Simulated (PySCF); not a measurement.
# What LC-ωPBE and PBE0 cost for C2H11BNPSi

C2H11BNPSi (SMILES BP[SiH2]N(C)C) has 17 atoms, and is taken here as neutral and with spin multiplicity 1. An NMR calculation at the PBE0/6-311+G(2d,p) level (244 basis functions) took 27 s in PySCF, on 1 thread of an Arm Neoverse V2. Every run below took under five minutes.

Neighbour distances include: Si–P 2.23 Å, Si–N 1.71 Å, B–P 1.82 Å, C–N 1.44 Å. NMR calculations, computed with PySCF 2.14.0 (with in-house routines). Settings: density fitting. Each run used 1 thread of an Arm Neoverse V2.
- LC-ωPBE (ANO-RCC-VDZP, 147 functions; also fields on a grid): 87 s; mean C shielding 157.1 ppm, mean H shielding 27.62 ppm, HOMO–LUMO gap 9.87 eV
- PBE0 (6-311+G(2d,p), 244 functions): 27 s; mean C shielding 148.9 ppm, mean H shielding 27.55 ppm, HOMO–LUMO gap 4.91 eV

No cost ratio is given, since the runs differ in settings.

Times are wall-clock times, each measured once on a host shared with other jobs, which makes it rough. Results belong to these settings; their convergence is not shown here.
